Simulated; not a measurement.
What PBE and r²SCAN cost for ZrHg3

The system is a crystal of composition ZrHg3. A relaxation of cell and atoms at the r²SCAN level (8 atoms, 6×6×8 k mesh) needed 3.9 min, on 1 thread of an Arm Neoverse V2. Every run below took under five minutes.

Starting cell: 8 atoms, space group P6_3/mmc, edges of 6.390, 6.390 and 4.838 Å, angles of 90°, 90° and 120°, 21.39 Å³ per atom. Relaxations of cell and atoms, computed with an electronic-structure code. Settings: a 6×6×8 k mesh; no spin polarisation.

Method  Basis        Relaxed volume (Å³/atom)  Gap (eV)  Wall time  Hardware
PBE     PAW, 420 eV  21.81                     none      1.9 min    1 thread, Intel Xeon Platinum 8375C (Ice Lake)
r²SCAN  PAW, 500 eV  21.26                     none      3.9 min    1 thread, Arm Neoverse V2

No ratio is drawn from the two times, since the runs differ in hardware and settings.

The r²SCAN run was launched with:
    dft run input.yaml --threads 1 --pin off --max-ram 3072MiB --backend cpu --events-out ev --progress --plain --runs-dir out

Each time is the wall time of a single run on a host shared with other jobs, which makes it rough. The times of the program are those of a development build of December 2026. Results belong to these settings; their convergence is not shown here.
